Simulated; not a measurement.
# The cost of calculations on Zn2O

Zn2O has 3 atoms, and is taken here as neutral and with spin multiplicity 5, which need not be its ground state. A run at the CCSD(T)/def2-TZVPP level (159 basis functions) finished in 2.0 min, on 4 threads of an Arm Neoverse V1, building on an earlier run. Every run below took under five minutes.

Neighbour distances: Zn–O 1.99 Å. Single points, computed with an electronic-structure code. Settings: unrestricted; no search from other starts; started from an earlier run. Hardware for each run: 4 threads of an Arm Neoverse V1.

| Method | Basis | Energy (hartree) | Correlation energy (hartree) | Wall time | Notes |
| --- | --- | --- | --- | --- | --- |
| LDA | def2-TZVP (127 functions) | −3627.47894 | – | 3.4 s |  |
| PBE-D4 | def2-TZVP (127 functions) | −3633.21253 | – | 4.6 s |  |
| r²SCAN-D4 | def2-TZVP (127 functions) | −3633.76419 | – | 49 s |  |
| HF | def2-TZVP (127 functions) | −3630.36658 | – | 22 s |  |
| LC-ωPBE | def2-TZVP (127 functions) | −3633.29900 | – | 7.0 s |  |
| ωB97M-V | def2-TZVP (127 functions) | −3633.59455 | – | 77 s |  |
| ωB97X-V | def2-TZVP (127 functions) | −3633.43719 | – | 33 s |  |
| MP2 | def2-TZVP (127 functions) | −3631.32168 | −0.95510 | 27 s | 19 frozen orbitals |
| RPA@PBE | def2-TZVP (127 functions) | −3631.58480 | −1.31445 | 17 s | 19 frozen orbitals |
| CCSD(T) | def2-TZVPP (159 functions) | −3631.44224 | −1.07527 | 2.0 min | 19 frozen orbitals |

No ratio to PBE-D4/def2-TZVP is drawn for the higher levels, because of different settings or a start from an earlier run.

The CCSD(T)/def2-TZVPP run was launched with `dft run in.yaml --threads 4 --pin off --events-out ev --progress --plain --max-ram 3916MiB`.

Times are wall-clock times, each measured once on a host shared with other jobs, which makes it rough. The program was a development build of December 2026, and later builds may differ in speed. The results hold for the settings shown, and need not be converged.
